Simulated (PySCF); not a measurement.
The cost of calculations on C3H5N2

C3H5N2 (SMILES c1c[nH][nH+]c1) has 10 atoms, and is taken here with a charge of +1 and with spin multiplicity 1. A run at the PBE0-D3(BJ)/jun-cc-pV(T+d)Z level (265 basis functions) finished in 19 s in PySCF, on 1 thread of an Arm Neoverse N1. Every run below took under a minute.

Neighbour distances include: N–N 1.33 Å, C–N 1.34 Å, C–C 1.39 Å, N–H 1.02 Å. Single points, computed with PySCF 2.14.0 (with in-house routines). Settings: density fitting. Each run used 1 thread of an Arm Neoverse N1.

Method         Basis                            Energy (hartree)  HOMO–LUMO gap (eV)  Wall time
OPBE           def2-TZVP (185 functions)        −226.55748        5.27                21 s
PBE-D3(BJ)     def2-TZVP (185 functions)        −226.37770        5.18                21 s
r²SCAN-D3(BJ)  def2-TZVP (185 functions)        −226.51763        5.54                33 s
LC-ωPBE        def2-TZVP (185 functions)        −226.48981        12.20               22 s
PBE0-D3(BJ)    def2-TZVP (185 functions)        −226.38778        7.25                12 s
PBE0-D3(BJ)    jun-cc-pV(T+d)Z (265 functions)  −226.38381        7.24                19 s
ωB97X-D3(BJ)   def2-TZVP (185 functions)        −226.72985        11.79               11 s

At the same numerical settings on the same kind of machine, PBE0-D3(BJ)/def2-TZVP took about 0.55 times as long as PBE-D3(BJ)/def2-TZVP. A ratio under one can come from fewer iterations or a quieter host. No ratio to PBE-D3(BJ)/def2-TZVP is drawn for r²SCAN-D3(BJ)/def2-TZVP, PBE0-D3(BJ)/jun-cc-pV(T+d)Z or ωB97X-D3(BJ)/def2-TZVP, because of different settings or possibly different loads on the hosts.

Each time is the wall time of a single run on a host shared with other jobs, which makes it rough. The results hold for the settings shown, and need not be converged.
